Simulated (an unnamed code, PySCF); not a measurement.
# What r²SCAN cost for C4H7BO2Si

C4H7BO2Si (SMILES BC1=CC=CO[SiH2]O1) has 15 atoms, and is taken here as neutral and with spin multiplicity 1.

Neighbour distances include: Si–O 1.61 to 1.64 Å, C–O 1.33 to 1.37 Å, C–C 1.35 to 1.44 Å, B–C 1.54 Å. Single points, computed with the unnamed code. Each run used 4 threads of an Arm Neoverse V1.

| Method | Basis | Energy (hartree) | Wall time | Notes |
| --- | --- | --- | --- | --- |
| r²SCAN-D4 | def2-SVP (151 functions) | −620.88944 | 2.5 s | no search from other starts |
| HF | STO-3G (51 functions) | −611.33644 | 0.22 s |  |

No cost ratio is given, since the runs differ in settings.

Neighbour distances include: Si–O 1.61 to 1.64 Å, C–O 1.33 to 1.37 Å, C–C 1.35 to 1.44 Å, B–C 1.54 Å. NMR calculation with field gradients, a triplet excitation and fields on a grid, run with PySCF 2.14.0 (with in-house routines). Settings: pcSseg-1 (178 functions); density fitting; PBE0. Result: mean C shielding 40.9 ppm, mean H shielding 25.82 ppm, HOMO–LUMO gap 4.22 eV.

The r²SCAN-D4/def2-SVP run was launched with `dft run input.yaml --threads 4 --pin off --max-ram 7830MiB --events-out events.jsonl --progress --plain --runs-dir runs`.

Times are wall-clock times, each measured once on a shared host, where other jobs can slow it. The times of the unnamed code are those of a development build of December 2026. Unless noted, its times include a search for a lower state from other starts. The results hold for the settings shown, and need not be converged.
